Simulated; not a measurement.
# MgSiH at 10 levels of theory: results, times and hardware

MgSiH has 3 atoms, and is taken here with a charge of +1 and with spin multiplicity 5, which need not be its ground state. A run at the CCSD(T)/def2-QZVPP level (163 basis functions) took 8.5 s, on 4 threads of an Arm Neoverse V1. Every run below took under a minute.

Neighbour distances: Mg–Si 2.48 Å, Si–H 1.50 Å. Single points, run with an electronic-structure code. Settings: def2-QZVPP (163 functions); unrestricted.

| Method | Energy (hartree) | Correlation energy (hartree) | Wall time | Hardware | Notes |
| --- | --- | --- | --- | --- | --- |
| BLYP | −489.72404 | – | 4.7 s | 1 thread, Arm Neoverse V1 |  |
| PBE | −489.44842 | – | 4.4 s | 1 thread, Arm Neoverse V1 |  |
| B97M-V | −489.59504 | – | 16 s | 1 thread, Arm Neoverse V1 |  |
| r²SCAN | −489.67268 | – | 10 s | 1 thread, Arm Neoverse V1 |  |
| HF | −488.74889 | – | 4.2 s | 1 thread, Arm Neoverse V1 |  |
| B3LYP | −489.75242 | – | 6.5 s | 1 thread, Arm Neoverse V1 |  |
| PBE0 | −489.49228 | – | 6.5 s | 1 thread, Arm Neoverse V1 |  |
| ωB97M-V | −489.66844 | – | 18 s | 1 thread, Arm Neoverse V1 |  |
| B2PLYP | −489.47735 | – | 9.0 s | 1 thread, Arm Neoverse V1 | 10 frozen orbitals |
| CCSD(T) | −488.84491 | −0.09601 | 8.5 s | 4 threads, Arm Neoverse V1 | 10 frozen orbitals |

No ratio to PBE is drawn for the higher levels, because of different hardware or searches for a lower state.

The CCSD(T) run was launched with `dft run in.yaml --threads 4 --pin off --events-out ev --progress --plain --max-ram 9574MiB`.

Each time is the wall time of a single run on a host shared with other jobs, which makes it rough. The times of the program are those of a development build of December 2026. Unless noted, its times include a search for a lower state from other starts. The results hold for the settings shown, and need not be converged.
